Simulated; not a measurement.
The cost of calculations on CoB6

CoB6 has 7 atoms, and is taken here with a charge of −1 and with spin multiplicity 1. A run at the MP2/def2-TZVPD level (270 basis functions) took 79 s, on 4 threads of an Arm Neoverse V1, building on an earlier run. Every run below took under five minutes.

Neighbour distances: Co–B 1.99 to 2.02 Å, B–B 1.58 to 1.99 Å. Single points, run with an electronic-structure code. Settings: def2-TZVPD (270 functions); no search from other starts; started from an earlier run. Hardware for each run: 4 threads of an Arm Neoverse V1.

Method     Energy (hartree)  Correlation energy (hartree)  HOMO–LUMO gap (eV)  Wall time  Notes
BLYP-D4    −1531.82682       –                             1.31                6.0 s
PBE-D4     −1531.36311       –                             1.28                6.5 s      also forces
r²SCAN-D4  −1531.68231       –                             1.56                12 s
HF         −1529.04922       –                             6.75                15 s
PBE0-D4    −1531.30678       –                             3.40                12 s
ωB97X-V    −1531.52528       –                             7.33                49 s
MP2        −1530.45736       −1.40812                      –                   79 s       11 frozen orbitals

No ratio to PBE-D4 is drawn for the higher levels, since the runs differ in settings.

The MP2 run was launched with:
    dft run in.yaml --threads 4 --pin off --events-out ev --progress --plain --max-ram 4787MiB

Times are wall-clock times, each measured once on a host shared with other jobs, which makes it rough. The times of the program are those of a development build of December 2026. The results hold for the settings shown, and need not be converged.
